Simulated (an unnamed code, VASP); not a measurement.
CdGeAs2 at 2 levels of theory: results, times and hardware

The system is a crystal of composition CdGeAs2. A relaxation of cell and atoms at the r²SCAN+rVV10 level (8 atoms, 6×6×6 k mesh) took 58 s in the unnamed code, on 4 threads of an Intel Xeon 6975P-C (Granite Rapids).

Starting cell: 8 atoms, space group I4_1/amd, edges of 6.714 Å, angles of 132.3°, 132.3° and 69.7°, 20.28 Å³ per atom. Relaxation of cell and atoms, computed with the unnamed code. Settings: plane waves to 500 eV with PAW; a 6×6×6 k mesh; no spin polarisation. r²SCAN+rVV10 took 58 s on 4 threads of an Intel Xeon 6975P-C (Granite Rapids). Result: relaxed volume 20.51 Å³/atom, no gap.

The cell is the same as at the start above. Single point with forces and stress, run with VASP 6.6.1. Settings: plane waves to 500 eV with PAW (As, Cd, Ge_d); a 6×6×6 k mesh; no spin polarisation; PBEsol with 1 MPI rank on an Intel Xeon. Result: no gap, pressure 0.3 GPa, largest force 0.016 eV/Å.

The r²SCAN+rVV10 run was launched with:
    dft run input.yaml --threads 4 --pin off --max-ram 4608MiB --backend cpu --events-out ev --progress --plain --runs-dir out

Each time is the wall time of a single run on a shared host, where other jobs can slow it. The unnamed code was a development build of December 2026, and later builds may differ in speed. Results belong to these settings; their convergence is not shown here.
